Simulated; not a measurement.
# AlSi11HO24 at 3 levels of theory: results, times and hardware

The system is a supercell of composition AlSi11HO24. A run at the HSE06 level (37 atoms, 1×1×1 shifted k mesh) finished in 19 s, on 8 threads of an Arm Neoverse V2, building on an earlier run. Every run below took under a minute.

Cell: 37 atoms, edges of 7.454, 7.454 and 10.042 Å, angles of 70.3°, 70.3° and 71.4°, 13.00 Å³ per atom. Single points with forces, computed with an electronic-structure code. Settings: a 1×1×1 shifted k mesh; no spin polarisation. Each one ran with 8 threads of an Arm Neoverse V2.

| Method | Basis | Gap (eV) | Largest force (eV/Å) | Wall time | Notes |
| --- | --- | --- | --- | --- | --- |
| PBE | PAW (an earlier set), 550 eV | 5.64 | 0.014 | 3.2 s |  |
| r²SCAN | PAW (an earlier set), 500 eV | 6.27 | 0.396 | 4.2 s |  |
| HSE06 | PAW (an earlier set), 420 eV | 7.47 | 0.535 | 19 s | started from an earlier run; also populations and analysis of states |

No ratio to PBE is drawn for r²SCAN or HSE06, since the runs differ in settings.

The HSE06 run was launched with `dft run input.yaml --threads 8 --pin off --max-ram 19783MiB --backend cpu --events-out ev --progress --plain --runs-dir out`.

Times are wall-clock times, each measured once on a shared host, where other jobs can slow it. The times of the program are those of a development build of December 2026. Gaps lie between the cell's highest filled and lowest empty level on the k mesh. The 1×1×1 mesh is coarse, and a denser one would cost more. The results hold for the settings shown, and need not be converged.
